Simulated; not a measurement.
Timings for NaSbH3: PBE, CCSD(T) and more

NaSbH3 (SMILES [Na+].[SbH3]) has 5 atoms, and is taken here with a charge of +1 and with spin multiplicity 1. A run at the CCSD(T)/def2-TZVPPD level (142 basis functions) took 22 s, on 2 threads of an Arm Neoverse V2. Every run below took under a minute.

Neighbour distances: Sb–H 1.69 Å. No bond of normal length joins Na and SbH3, which come within 4.69 Å. Single points, computed with an electronic-structure code. Settings: def2-TZVPPD (142 functions); core potential. Each one ran with 2 threads of an Arm Neoverse V2.

Method     Energy (hartree)  Correlation energy (hartree)  HOMO–LUMO gap (eV)  Wall time  Notes
PBE-D4     −403.98881        –                             –                   1.4 s
r²SCAN-D4  −404.18208        –                             –                   2.7 s
B3LYP-D4   −404.22178        –                             –                   2.0 s
PBE0-D4    −404.02097        –                             4.16                1.8 s
ωB97M-V    −404.05052        –                             –                   6.5 s
CCSD(T)    −403.21387        −0.55430                      –                   22 s       5 frozen orbitals

On like hardware and at like settings, r²SCAN-D4 took about 1.9 times as long as PBE-D4, ωB97M-V about 4.7 times and CCSD(T) about 16 times.

The CCSD(T) run was launched with:
    dft run in.yaml --threads 2 --pin off --events-out ev --progress --plain --max-ram 5222MiB

Each time is the wall time of a single run on a shared host, where other jobs can slow it. The program was a development build of December 2026, and later builds may differ in speed. Unless noted, its times include a search for a lower state from other starts. The results hold for the settings shown, and need not be converged.
